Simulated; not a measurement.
# PtTl2: results and run times by method

The system is a crystal of composition PtTl2. A run at the r²SCAN level (3 atoms, 10×10×8 k mesh) finished in 31 s, on 1 thread of an Arm Neoverse V1. Every run below took under a minute.

Cell: 3 atoms, space group P4/mmm, edges of 3.984, 3.984 and 5.391 Å, angles of 90°, 28.52 Å³ per atom. Single points with forces and stress, computed with an electronic-structure code. Settings: a 10×10×8 k mesh; no spin polarisation. Hardware for each run: 1 thread of an Arm Neoverse V1.

| Method | Basis | Gap (eV) | Pressure (GPa) | Wall time | Notes |
| --- | --- | --- | --- | --- | --- |
| PBE | PAW, 420 eV | none | 0.0 | 59 s | also bands on a path, DOS, Bader charges, populations and fields on a grid |
| r²SCAN | PAW, 500 eV | none | −2.2 | 31 s |  |

No ratio is drawn from the two times, since the runs differ in settings.

The r²SCAN run was launched with `dft run input.yaml --threads 1 --pin off --max-ram 2560MiB --backend cpu --events-out ev --progress --plain --runs-dir out`.

Each time is the wall time of a single run on a host shared with other jobs, which makes it rough. The times of the program are those of a development build of December 2026. Results belong to these settings; their convergence is not shown here.
